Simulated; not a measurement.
# What r²SCAN and CCSD(T) cost for C4H6F3NSi

C4H6F3NSi (SMILES C=NCC([SiH2]F)=C(F)F) has 15 atoms, and is taken here as neutral and with spin multiplicity 1. A run at the CCSD(T)/def2-SVP level (160 basis functions) needed 71 s, on 4 threads of an Arm Neoverse V1.

Neighbour distances include: Si–F 1.64 Å, Si–C 1.88 Å, C–F 1.33 Å, C–N 1.27 to 1.45 Å. Single points, computed with an electronic-structure code. Hardware for each run: 4 threads of an Arm Neoverse V1.

| Method | Basis | Energy (hartree) | Correlation energy (hartree) | HOMO–LUMO gap (eV) | Dipole (D) | Wall time | Notes |
| --- | --- | --- | --- | --- | --- | --- | --- |
| PBE0 | def2-SVPD (241 functions) | −798.71604 | – | 6.75 | 2.85 | 9.0 s | also forces |
| MP2 | def2-TZVPP (374 functions) | −798.59776 | −1.70346 | – | – | 15 s | 13 frozen orbitals |
| CCSD(T) | def2-SVP (160 functions) | −797.60904 | −1.43506 | – | – | 71 s | 13 frozen orbitals |

No ratio to PBE0/def2-SVPD is drawn for MP2/def2-TZVPP or CCSD(T)/def2-SVP, since the runs differ in settings.

Another geometry was used too. Neighbour distances include: Si–F 1.61 Å, Si–C 1.89 Å, C–F 1.33 to 1.34 Å, C–N 1.25 to 1.43 Å. Single point, computed with an electronic-structure code. Settings: def2-SVP (160 functions); no search from other starts. r²SCAN-D4 took 2.1 s on 4 threads of an Arm Neoverse V1. Result: energy −799.05621 hartree.

The CCSD(T)/def2-SVP run was launched with `dft run input.yaml --threads 4 --pin off --max-ram 7830MiB --events-out events.jsonl --progress --plain --runs-dir runs`.

Times are wall-clock times, each measured once on a host shared with other jobs, which makes it rough. The times of the program are those of a development build of December 2026. Unless noted, its times include a search for a lower state from other starts. Results belong to these settings; their convergence is not shown here.
